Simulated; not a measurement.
# What HF and r²SCAN cost for CH10Ge2SSi

CH10Ge2SSi (SMILES C[S][GeH]([SiH3])[GeH3]) has 15 atoms, and is taken here as neutral and with spin multiplicity 1. A run at the r²SCAN-D4/def2-SVP level (164 basis functions) finished in 2.9 s, on 4 threads of an Arm Neoverse V1.

Neighbour distances include: Ge–Ge 2.43 Å, Ge–S 2.24 Å, Ge–Si 2.37 Å, C–S 1.82 Å. Single points, computed with an electronic-structure code. Each one ran with 4 threads of an Arm Neoverse V1.
- r²SCAN-D4 (def2-SVP, 164 functions; no search from other starts): 2.9 s; energy −4884.97317 hartree
- HF (STO-3G, 69 functions): 0.42 s; energy −4825.61348 hartree

No cost ratio is given, since the runs differ in settings.

The r²SCAN-D4/def2-SVP run was launched with `dft run input.yaml --threads 4 --pin off --max-ram 7830MiB --events-out events.jsonl --progress --plain --runs-dir runs`.

Times are wall-clock times, each measured once on a host shared with other jobs, which makes it rough. The program was a development build of December 2026, and later builds may differ in speed. Unless noted, its times include a search for a lower state from other starts. Results belong to these settings; their convergence is not shown here.
